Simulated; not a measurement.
The cost of calculations on CH3GeN

CH3GeN has 6 atoms, and is taken here with a charge of −1 and with spin multiplicity 2. A run at the r²SCAN-D4/def2-SVPD level (102 basis functions) needed 3.3 s, on 2 threads of an Intel Xeon Platinum 8259CL (Cascade Lake).

Neighbour distances: Ge–N 1.98 Å, C–N 1.22 Å, Ge–H 1.73 Å, C–H 1.10 Å. No bond of normal length joins CH2GeN and H, which come within 1.94 Å. Single points, computed with an electronic-structure code. Settings: unrestricted. Hardware for each run: 2 threads of an Intel Xeon Platinum 8259CL (Cascade Lake).

Method     Basis                      Energy (hartree)  Wall time  Notes
r²SCAN-D4  def2-SVPD (102 functions)  −2171.20801       3.3 s      no search from other starts
HF         STO-3G (31 functions)      −2144.33805       0.42 s

No cost ratio is given, since the runs differ in settings. The highest filled level lies above zero in at least one run, where the extra charge is then held only by the finite basis. ⟨S²⟩ of the unrestricted determinant reaches 0.94, against 0.75 for a pure spin state.

The r²SCAN-D4/def2-SVPD run was launched with:
    dft run input.yaml --threads 2 --pin off --max-ram 4350MiB --events-out events.jsonl --progress --plain --runs-dir runs

Times are wall-clock times, each measured once on a shared host, where other jobs can slow it. The program was a development build of December 2026, and later builds may differ in speed. Unless noted, its times include a search for a lower state from other starts. The results hold for the settings shown, and need not be converged.
